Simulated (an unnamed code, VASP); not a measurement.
# The cost of calculations on LaOs3

The system is a crystal of composition LaOs3. A run at the HSE06 level (4 atoms, 6×6×6 k mesh) finished in 70 s in the unnamed code, on 2 threads of an Arm Neoverse V2.

Cell: 4 atoms, space group Pm-3m, edges of 4.147 Å, angles of 90°, 17.83 Å³ per atom. Single points with forces and stress, computed with the unnamed code. Settings: no spin polarisation. Each run used 2 threads of an Arm Neoverse V2.

| Method | Basis | k mesh | Gap (eV) | Pressure (GPa) | Wall time | Notes |
| --- | --- | --- | --- | --- | --- | --- |
| PBE | PAW, 420 eV | 8×8×8 | none | 0.0 | 2.3 s |  |
| r²SCAN | PAW, 500 eV | 8×8×8 | none | −2.6 | 6.5 s | also populations and fields on a grid |
| HSE06 | PAW, 420 eV | 6×6×6 | none | −5.2 | 70 s | also populations and fields on a grid |

No ratio to PBE is drawn for r²SCAN or HSE06, since the runs differ in settings.

The cell is the same as above. Single points, run with VASP 6.6.1. Settings: plane waves to 520 eV with PAW (La, Os); no spin polarisation.

| Method | k mesh | Gap (eV) | Pressure (GPa) | Hardware | Notes |
| --- | --- | --- | --- | --- | --- |
| PBE | 8×8×8 | none | 0.1 | 1 MPI rank, Intel Xeon Platinum 8259CL (Cascade Lake) |  |
| r²SCAN | 8×8×8 | none | −2.5 | 1 MPI rank, Intel Xeon 6975P-C (Granite Rapids) |  |
| HSE06 | 6×6×6 | none | −4.6 | 4 MPI ranks, Intel Xeon Platinum 8488C (Sapphire Rapids) | also fields on a grid |

Starting cell: 4 atoms, space group Pm-3m, edges of 4.137 Å, angles of 90°, 17.70 Å³ per atom. Relaxation of cell and atoms, computed with the unnamed code. Further output: DOS, Bader charges, populations and fields on a grid. Settings: plane waves to 500 eV with PAW; an 8×8×8 k mesh; no spin polarisation; started from an earlier run. r²SCAN took 63 s on 2 threads of an Arm Neoverse N1. Result: relaxed volume 17.61 Å³/atom, no gap.

The HSE06 (unnamed code) run was launched with `dft run input.yaml --threads 2 --pin off --max-ram 2662MiB --backend cpu --events-out ev --progress --plain --runs-dir out`.

Times are wall-clock times, each measured once on a shared host, where other jobs can slow it. The unnamed code was a development build of December 2026, and later builds may differ in speed. Results belong to these settings; their convergence is not shown here.
